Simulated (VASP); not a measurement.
# How long does r²SCAN take for NbRh3Cl?

The system is a crystal of composition NbRh3Cl. A run at the r²SCAN level (5 atoms, 8×8×8 k mesh) finished in 5.9 min in VASP, with 1 MPI rank on an AMD EPYC (Zen 5). Every run below took under ten minutes.

Starting cell: 5 atoms, space group Pm-3m, edges of 4.292 Å, angles of 90°, 15.81 Å³ per atom. Relaxation of cell and atoms, run with VASP 6.6.1. Further output: populations. Settings: plane waves to 500 eV with PAW (Cl, Nb_sv, Rh_pv); a 4×4×4 k mesh; spin-polarised. PBE took 3.0 min with 1 MPI rank on an Intel Xeon. Result: relaxed volume 16.81 Å³/atom, no gap.

Another cell: 5 atoms, space group Pm-3m, edges of 4.388 Å, angles of 90°, 16.90 Å³ per atom. Single point, computed with VASP 6.6.1. Settings: plane waves to 550 eV with PAW (Cl, Nb_sv, Rh_pv); an 8×8×8 k mesh; no spin polarisation. r²SCAN took 5.9 min with 1 MPI rank on an AMD EPYC (Zen 5). Result: no gap, pressure −2.9 GPa.

The time of r²SCAN includes a first step with PBE, which took 89 s.

Each step of the r²SCAN run was launched with `mpirun -np 1 vasp_std > vasp.out`.

Times are wall-clock times, each measured once on a host shared with other jobs, which makes it rough. The results hold for the settings shown, and need not be converged.
